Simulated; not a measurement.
What PBE and PBE0 cost for C6H6CoN6

C6H6CoN6 has 19 atoms, and is taken here with a charge of +3 and with spin multiplicity 1. A run at the PBE0-D4/def2-TZVP level (453 basis functions) needed 2.3 s, on one NVIDIA H100 GPU and 2 threads of an AMD EPYC 7R13 (Zen 3).

Neighbour distances: Co–C 1.88 to 2.19 Å, C–N 1.16 Å, N–H 1.01 Å. Single points, run with an electronic-structure code. Settings: def2-TZVP (453 functions); no search from other starts; density fitting. Hardware for each run: one NVIDIA H100 GPU and 2 threads of an AMD EPYC 7R13 (Zen 3).

Method     Energy (hartree)  HOMO–LUMO gap (eV)  Wall time  Notes
BLYP-D4    −1942.57150       2.76                2.1 s      started from an earlier run
PBE-D4     −1941.69859       2.70                2.2 s      started from an earlier run
r²SCAN-D4  −1942.23292       3.26                2.5 s      started from an earlier run
PBE0-D4    −1941.63663       6.30                2.3 s
ωB97M-V    −1942.30127       11.32               4.0 s      started from an earlier run
ωB97X-V    −1942.20447       11.17               4.3 s      started from an earlier run

No ratio to PBE-D4 is drawn for the higher levels, because of different settings or a start from an earlier run.

The PBE0-D4 run was launched with:
    dft run in.yaml --threads 2 --pin off --events-out ev --progress --plain --max-ram 22528MiB --backend cuda --devices 0, --max-vram 18GiB

Each time is the wall time of a single run on a shared host, where other jobs can slow it. Other jobs may have used the GPU too. The program was a development build of December 2026, and later builds may differ in speed. The results hold for the settings shown, and need not be converged.
